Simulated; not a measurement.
# What BLYP and CCSD(T) cost for CH3ClO2Si

CH3ClO2Si (SMILES O[Si]1(Cl)CO1) has 8 atoms, and is taken here as neutral and with spin multiplicity 1. A run at the CCSD(T)/def2-TZVPP level (219 basis functions) finished in 1.9 min, on 2 threads of an Arm Neoverse V2. Every run below took under five minutes.

Neighbour distances include: Si–Cl 2.02 Å, Si–O 1.62 to 1.63 Å, Si–C 1.79 Å, C–O 1.52 Å. Single points, run with an electronic-structure code. Each one ran with 2 threads of an Arm Neoverse V2.

| Method | Basis | Energy (hartree) | Correlation energy (hartree) | HOMO–LUMO gap (eV) | Dipole (D) | Wall time | Notes |
| --- | --- | --- | --- | --- | --- | --- | --- |
| BLYP-D4 | def2-TZVPP (219 functions) | −940.22129 | – | 5.38 | – | 2.4 s |  |
| revPBE-D4 | def2-TZVPP (219 functions) | −940.06348 | – | 5.49 | – | 2.2 s |  |
| B97M-V | def2-TZVPP (219 functions) | −940.01667 | – | 6.15 | – | 10 s |  |
| r²SCAN-D4 | def2-TZVPP (219 functions) | −940.10517 | – | 6.21 | 2.08 | 5.5 s | also forces |
| HSE06-D4 | def2-TZVPP (219 functions) | −939.75492 | – | 7.02 | – | 3.7 s |  |
| PBE0-D4 | def2-TZVPP (219 functions) | −939.77806 | – | 7.81 | – | 3.4 s |  |
| ωB97X-V | def2-TZVPP (219 functions) | −940.07502 | – | 12.30 | – | 9.0 s |  |
| B2PLYP | def2-TZVPP (219 functions) | −939.87442 | – | – | – | 6.0 s | 13 frozen orbitals |
| MP2 | def2-QZVPP (401 functions) | −939.02119 | −1.01834 | – | – | 19 s | 13 frozen orbitals |
| RPA@PBE | def2-TZVPP (219 functions) | −939.38755 | −1.47837 | – | – | 5.5 s | 13 frozen orbitals |
| CCSD(T) | def2-TZVPP (219 functions) | −938.97947 | −1.00793 | – | – | 1.9 min | 13 frozen orbitals |

With matching settings and hardware, B2PLYP/def2-TZVPP took about 2.5 times as long as BLYP-D4/def2-TZVPP, RPA@PBE/def2-TZVPP about 2.3 times and CCSD(T)/def2-TZVPP about 47 times. No ratio to BLYP-D4/def2-TZVPP is drawn for r²SCAN-D4/def2-TZVPP or MP2/def2-QZVPP, since the runs differ in settings.

The CCSD(T)/def2-TZVPP run was launched with `dft run in.yaml --threads 2 --pin off --events-out ev --progress --plain --max-ram 4352MiB`.

Times are wall-clock times, each measured once on a host shared with other jobs, which makes it rough. The program was a development build of December 2026, and later builds may differ in speed. Unless noted, its times include a search for a lower state from other starts. The results hold for the settings shown, and need not be converged.
